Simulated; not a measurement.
# What PBE and MP2 cost for C3H10O2SiZn

C3H10O2SiZn has 17 atoms, and is taken here with a charge of +1 and with spin multiplicity 2. A run at the MP2/def2-TZVPP level (401 basis functions) finished in 8.5 s, on one NVIDIA H100 GPU and 2 threads of an AMD EPYC 7R13 (Zen 3). Every run below took under five minutes.

Neighbour distances include: Zn–O 1.76 to 1.77 Å, Si–O 1.64 Å, C–O 1.40 Å, C–C 1.52 Å. The geometry need not be a minimum. Single points, run with an electronic-structure code. Settings: unrestricted.

| Method | Basis | Energy (hartree) | Correlation energy (hartree) | Wall time | Hardware | Notes |
| --- | --- | --- | --- | --- | --- | --- |
| PBE | def2-SVP (169 functions) | −2338.10562 | – | 18 s | 2 threads, AMD EPYC 7R13 (Zen 3) |  |
| r²SCAN | def2-SVP (169 functions) | −2338.67011 | – | 35 s | 2 threads, AMD EPYC 7R13 (Zen 3) |  |
| B3LYP | def2-SVP (169 functions) | −2338.92063 | – | 29 s | 2 threads, AMD EPYC 7R13 (Zen 3) |  |
| PBE0 | def2-SVP (169 functions) | −2338.16709 | – | 25 s | 2 threads, AMD EPYC 7R13 (Zen 3) |  |
| ωB97M-V | def2-SVP (169 functions) | −2338.59022 | – | 70 s | 2 threads, AMD EPYC 7R13 (Zen 3) |  |
| B2PLYP | def2-SVP (169 functions) | −2338.09895 | – | 32 s | 2 threads, AMD EPYC 7R13 (Zen 3) | 19 frozen orbitals |
| MP2 | def2-TZVPP (401 functions) | −2337.34368 | −1.56377 | 8.5 s | 1 × NVIDIA H100 + 2 threads, AMD EPYC 7R13 (Zen 3) | 19 frozen orbitals |

No ratio to PBE/def2-SVP is drawn for the higher levels, because of different hardware or settings or searches for a lower state.

The MP2/def2-TZVPP run was launched with `dft run in.yaml --threads 2 --pin off --events-out ev --progress --plain --max-ram 34560MiB --backend cuda --devices 0, --max-vram 37GiB`.

Each time is the wall time of a single run on a host shared with other jobs, which makes it rough. Other jobs may have used the GPU too. The times of the program are those of a development build of December 2026. Unless noted, its times include a search for a lower state from other starts. The results hold for the settings shown, and need not be converged.
